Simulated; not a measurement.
# What MP2 and CCSD(T) cost for ZnInSi2H5

ZnInSi2H5 (SMILES [ZnH][In]1[SiH2][SiH2]1) has 9 atoms, and is taken here as neutral and with spin multiplicity 1. A run at the CCSD(T)/def2-SVP level (118 basis functions) finished in 14 s, on 2 threads of an Intel Xeon 6975P-C (Granite Rapids).

Neighbour distances include: Zn–In 2.60 Å, In–Si 2.64 Å, Si–Si 2.34 Å, Zn–H 1.57 Å. Single points, run with an electronic-structure code. Settings: core potential. Each one ran with 2 threads of an Intel Xeon 6975P-C (Granite Rapids).
- MP2 (def2-TZVPP, 268 functions; 19 frozen orbitals): 11 s; energy −2549.12497 hartree, correlation energy −1.36730 hartree
- CCSD(T) (def2-SVP, 118 functions; 19 frozen orbitals): 14 s; energy −2548.00611 hartree, correlation energy −0.70004 hartree

No ratio is drawn from the two times, since the runs differ in settings.

The CCSD(T)/def2-SVP run was launched with `dft run input.yaml --threads 2 --pin off --max-ram 4350MiB --events-out events.jsonl --progress --plain --runs-dir runs`.

Each time is the wall time of a single run on a host shared with other jobs, which makes it rough. The times of the program are those of a development build of December 2026. Unless noted, its times include a search for a lower state from other starts. Results belong to these settings; their convergence is not shown here.
